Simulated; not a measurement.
# What BLYP and CCSD(T) cost for CH7BSSi

CH7BSSi (SMILES CB([SiH3])S) has 11 atoms, and is taken here as neutral and with spin multiplicity 1. A run at the CCSD(T)/def2-TZVPP level (244 basis functions) finished in 5.2 min, on 2 threads of an AMD EPYC 7R32.

Neighbour distances include: B–S 1.78 Å, B–Si 2.02 Å, B–C 1.56 Å, S–H 1.35 Å. Single points, computed with an electronic-structure code. Each one ran with 2 threads of an AMD EPYC 7R32.

| Method | Basis | Energy (hartree) | Correlation energy (hartree) | HOMO–LUMO gap (eV) | Dipole (D) | Wall time | Notes |
| --- | --- | --- | --- | --- | --- | --- | --- |
| BLYP-D4 | def2-TZVPP (244 functions) | −754.88350 | – | 4.71 | – | 2.9 s |  |
| revPBE-D4 | def2-TZVPP (244 functions) | −754.79067 | – | 4.66 | – | 2.7 s |  |
| B97M-V | def2-TZVPP (244 functions) | −754.75964 | – | 5.21 | – | 12 s |  |
| r²SCAN-D4 | def2-TZVPP (244 functions) | −754.82173 | – | 5.13 | 1.81 | 6.0 s | also forces |
| HSE06-D4 | def2-TZVPP (244 functions) | −754.55564 | – | 5.95 | – | 4.5 s |  |
| PBE0-D4 | def2-TZVPP (244 functions) | −754.57515 | – | 6.73 | – | 4.2 s |  |
| r²SCAN0-D4 | def2-TZVPP (244 functions) | −754.81091 | – | 7.03 | – | 6.5 s |  |
| PBE-QIDH | def2-TZVPP (244 functions) | −754.38678 | – | – | – | 7.5 s | 12 frozen orbitals |
| MP2 | def2-QZVPP (464 functions) | −753.81201 | −0.62835 | – | – | 29 s | 12 frozen orbitals |
| RPA@PBE | def2-TZVPP (244 functions) | −754.17468 | −1.06512 | – | – | 6.5 s | 12 frozen orbitals |
| CCSD(T) | def2-TZVPP (244 functions) | −753.83593 | −0.67528 | – | – | 5.2 min | 12 frozen orbitals |

With matching settings and hardware, PBE-QIDH/def2-TZVPP took about 2.6 times as long as BLYP-D4/def2-TZVPP, RPA@PBE/def2-TZVPP about 2.2 times and CCSD(T)/def2-TZVPP about 110 times. No ratio to BLYP-D4/def2-TZVPP is drawn for r²SCAN-D4/def2-TZVPP or MP2/def2-QZVPP, since the runs differ in settings.

The CCSD(T)/def2-TZVPP run was launched with `dft run in.yaml --threads 2 --pin off --events-out ev --progress --plain --max-ram 4352MiB`.

Each time is the wall time of a single run on a host shared with other jobs, which makes it rough. The times of the program are those of a development build of December 2026. Unless noted, its times include a search for a lower state from other starts. The results hold for the settings shown, and need not be converged.
